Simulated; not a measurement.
# Timings for Hg3S2: PBE, CCSD(T) and more

Hg3S2 has 5 atoms, and is taken here with a charge of +1 and with spin multiplicity 2. A run at the CCSD(T)/def2-SVP level (132 basis functions) needed 5.1 min, on 4 threads of an Arm Neoverse V2, building on an earlier run. Every run below took under ten minutes.

Neighbour distances: Hg–Hg 3.19 Å, Hg–S 2.51 to 2.60 Å. Single points, computed with an electronic-structure code. Settings: unrestricted; no search from other starts; core potential; started from an earlier run. Each one ran with 4 threads of an Arm Neoverse V2.

| Method | Basis | Energy (hartree) | Correlation energy (hartree) | Wall time | Notes |
| --- | --- | --- | --- | --- | --- |
| PBE-D4 | def2-TZVP (203 functions) | −1256.41688 | – | 7.5 s | also forces |
| r²SCAN-D4 | def2-TZVP (203 functions) | −1256.77849 | – | 17 s |  |
| HSE06-D4 | def2-TZVP (203 functions) | −1256.33013 | – | 13 s |  |
| PBE0-D4 | def2-TZVP (203 functions) | −1256.34442 | – | 14 s |  |
| ωB97M-V | def2-TZVP (203 functions) | −1256.31778 | – | 37 s |  |
| MP2 | def2-TZVP (203 functions) | −1254.04759 | −1.62797 | 9.0 s | 10 frozen orbitals |
| CCSD(T) | def2-SVP (132 functions) | −1253.43260 | −1.31103 | 5.1 min | 10 frozen orbitals |

No ratio to PBE-D4/def2-TZVP is drawn for the higher levels, since the runs differ in settings. ⟨S²⟩ of the unrestricted determinant reaches 1.09, against 0.75 for a pure spin state.

The CCSD(T)/def2-SVP run was launched with `dft run in.yaml --threads 4 --pin off --events-out ev --progress --plain --max-ram 4787MiB`.

Each time is the wall time of a single run on a host shared with other jobs, which makes it rough. The times of the program are those of a development build of December 2026. Results belong to these settings; their convergence is not shown here.
